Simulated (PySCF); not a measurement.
DyI2 at 2 levels of theory: results, times and hardware

DyI2 has 3 atoms, and is taken here with a charge of +1 and with spin multiplicity 1. A run at the TPSSh level (85 basis functions) took 5.3 s in PySCF, on 2 threads of an Arm Neoverse V2, building on an earlier run. Every run below took under ten seconds.

Neighbour distances: Dy–I 2.73 Å. Single points with forces, computed with PySCF 2.14.0. Settings: Dy lcecp-1-SVP with ECP55, I def2-SVP with ECP28 (85 functions); density fitting; 9 f electrons in the core, outside the multiplicity; started from an earlier run. Hardware for each run: 2 threads of an Arm Neoverse V2.

Method  Energy (hartree)  HOMO–LUMO gap (eV)  Wall time
HF      −629.86100        8.61                3.3 s
TPSSh   −632.17361        3.43                5.3 s

No ratio is drawn from the two times, because of a start from an earlier run.

The TPSSh run was launched with:
    OMP_NUM_THREADS=2 python run.py

Times are wall-clock times, each measured once on a shared host, where other jobs can slow it. The results hold for the settings shown, and need not be converged.
